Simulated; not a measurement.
What PBE and B3LYP cost for CH4NSi2

CH4NSi2 has 8 atoms, and is taken here with a charge of −1 and with spin multiplicity 1. A run at the B3LYP-D4/def2-TZVPPD level (238 basis functions) finished in 5.0 s, on 2 threads of an Arm Neoverse V2. Every run below took under a minute.

Neighbour distances: Si–N 1.56 to 1.79 Å, Si–C 1.76 Å, Si–H 1.51 Å, C–H 1.09 Å. Single points, run with an electronic-structure code. Settings: def2-TZVPPD (238 functions). Each run used 2 threads of an Arm Neoverse V2.

Method     Energy (hartree)  HOMO–LUMO gap (eV)  Wall time
PBE-D4     −673.89637        –                   5.5 s
r²SCAN-D4  −674.19576        –                   10 s
B3LYP-D4   −674.36380        –                   5.0 s
PBE0-D4    −673.94508        2.19                4.5 s
ωB97M-V    −674.22441        –                   16 s

On like hardware and at like settings, r²SCAN-D4 took about 1.8 times as long as PBE-D4, and ωB97M-V about 2.8 times. The highest filled level lies above zero in at least one run, where the extra charge is then held only by the finite basis.

The B3LYP-D4 run was launched with:
    dft run in.yaml --threads 2 --pin off --events-out ev --progress --plain --max-ram 4352MiB

Times are wall-clock times, each measured once on a host shared with other jobs, which makes it rough. The program was a development build of December 2026, and later builds may differ in speed. Unless noted, its times include a search for a lower state from other starts. Results belong to these settings; their convergence is not shown here.
